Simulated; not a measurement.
Timings for Ca27CuF54: PBE, HSE06 and more

The system is a supercell of composition Ca27CuF54 with a charge of +1 per cell. A run at the HSE06 level (82 atoms, 1×1×1 k mesh) finished in 4.4 min, on 8 threads of an Intel Xeon Platinum 8259CL (Cascade Lake).

Cell: 82 atoms, edges of 11.692 Å, angles of 60°, 13.78 Å³ per atom. Single points with forces, computed with an electronic-structure code. Settings: no spin polarisation. Each one ran with 8 threads of an Intel Xeon Platinum 8259CL (Cascade Lake).

Method  Basis                         k mesh         Gap (eV)  Largest force (eV/Å)  Wall time
PBE     PAW (an earlier set), 420 eV  1×1×1 shifted  3.18      0.004                 38 s
r²SCAN  PAW (an earlier set), 500 eV  1×1×1          3.61      0.091                 34 s
HSE06   PAW (an earlier set), 420 eV  1×1×1          5.66      0.075                 4.4 min

No ratio to PBE is drawn for r²SCAN or HSE06, since the runs differ in settings.

The HSE06 run was launched with:
    dft run input.yaml --threads 8 --pin off --max-ram 19783MiB --backend cpu --events-out ev --progress --plain --runs-dir out

Times are wall-clock times, each measured once on a shared host, where other jobs can slow it. The program was a development build of December 2026, and later builds may differ in speed. Gaps lie between the cell's highest filled and lowest empty level on the k mesh. Results belong to these settings; their convergence is not shown here.
